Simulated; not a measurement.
# What r²SCAN and CCSD(T) cost for CFSTe

CFSTe (SMILES F[Te][C-]=S) has 4 atoms, and is taken here with a charge of −1 and with spin multiplicity 1. A run at the CCSD(T)/def2-SVPD level (105 basis functions) finished in 50 s, on 1 thread of an Intel Xeon at 2.5 GHz (Skylake/Cascade Lake). Every run below took under a minute.

Neighbour distances: Te–F 2.26 Å, C–Te 1.99 Å, C–S 1.60 Å. Single points, run with an electronic-structure code. Settings: core potential. Each one ran with 1 thread of an Intel Xeon at 2.5 GHz (Skylake/Cascade Lake).
- PBE0 (def2-TZVPD, 182 functions; also forces): 18 s; energy −804.01024 hartree, HOMO–LUMO gap 4.14 eV
- MP2 (def2-TZVPPD, 187 functions; 11 frozen orbitals): 26 s; energy −802.98540 hartree, correlation energy −1.09185 hartree
- CCSD(T) (def2-SVPD, 105 functions; 11 frozen orbitals): 50 s; energy −802.26804 hartree, correlation energy −0.67828 hartree

No ratio to PBE0/def2-TZVPD is drawn for MP2/def2-TZVPPD or CCSD(T)/def2-SVPD, since the runs differ in settings.

Another geometry was used too. Neighbour distances: Te–F 2.37 Å, C–Te 1.92 Å, C–S 1.60 Å. Single point, computed with an electronic-structure code. Settings: def2-SVPD (105 functions); no search from other starts; core potential. r²SCAN-D4 took 9.5 s on 1 thread of an Intel Xeon at 2.5 GHz (Skylake/Cascade Lake). Result: energy −804.00291 hartree.

A busy host probably lengthened the run of r²SCAN-D4.

The CCSD(T)/def2-SVPD run was launched with `dft run input.yaml --threads 1 --pin off --max-ram 2610MiB --events-out events.jsonl --progress --plain --runs-dir runs`.

Times are wall-clock times, each measured once on a shared host, where other jobs can slow it. The times of the program are those of a development build of December 2026. Unless noted, its times include a search for a lower state from other starts. The results hold for the settings shown, and need not be converged.
